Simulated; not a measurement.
# How long does r²SCAN take for AlSbNH5O?

AlSbNH5O (SMILES [NH2][SbH][O][AlH2]) has 9 atoms, and is taken here as neutral and with spin multiplicity 1. A run at the r²SCAN-D4/def2-SVP level (97 basis functions) finished in 1.8 s, on 2 threads of an Intel Xeon Platinum 8259CL (Cascade Lake). Every run below took under ten seconds.

Neighbour distances include: Sb–O 1.98 Å, Sb–N 2.01 Å, Al–O 1.64 Å, Sb–H 1.70 Å. Single points, computed with an electronic-structure code. Each run used 2 threads of an Intel Xeon Platinum 8259CL (Cascade Lake).
- r²SCAN-D4 (def2-SVP, 97 functions; no search from other starts; core potential): 1.8 s; energy −615.50868 hartree, HOMO–LUMO gap 4.85 eV
- HF (STO-3G, 51 functions): 0.56 s; energy −6620.88405 hartree

No ratio is drawn from the two times, since the runs differ in settings.

The r²SCAN-D4/def2-SVP run was launched with `dft run input.yaml --threads 2 --pin off --max-ram 4350MiB --events-out events.jsonl --progress --plain --runs-dir runs`.

Times are wall-clock times, each measured once on a shared host, where other jobs can slow it. The times of the program are those of a development build of December 2026. Unless noted, its times include a search for a lower state from other starts. The results hold for the settings shown, and need not be converged.
